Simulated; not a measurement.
# CH2Al2F at 2 levels of theory: results, times and hardware

CH2Al2F (SMILES [F][Al]1[CH2][Al+]1) has 6 atoms, and is taken here with a charge of +1 and with spin multiplicity 3, which need not be its ground state. A run at the r²SCAN-D4/def2-SVP level (74 basis functions) took 4.8 s, on 1 thread of an AMD EPYC 7R43 (Zen 3). Every run below took under ten seconds.

Neighbour distances: Al–Al 2.75 Å, Al–F 1.64 Å, Al–C 2.01 to 2.09 Å, C–H 1.10 Å. Single points, computed with an electronic-structure code. Settings: unrestricted. Each run used 1 thread of an AMD EPYC 7R43 (Zen 3).

| Method | Basis | Energy (hartree) | Wall time | Notes |
| --- | --- | --- | --- | --- |
| r²SCAN-D4 | def2-SVP (74 functions) | −623.34641 | 4.8 s | no search from other starts |
| HF | STO-3G (30 functions) | −614.44562 | 0.37 s |  |

No ratio is drawn from the two times, since the runs differ in settings.

The r²SCAN-D4/def2-SVP run was launched with `dft run input.yaml --threads 1 --pin off --max-ram 2610MiB --events-out events.jsonl --progress --plain --runs-dir runs`.

Each time is the wall time of a single run on a shared host, where other jobs can slow it. The times of the program are those of a development build of December 2026. Unless noted, its times include a search for a lower state from other starts. The results hold for the settings shown, and need not be converged.
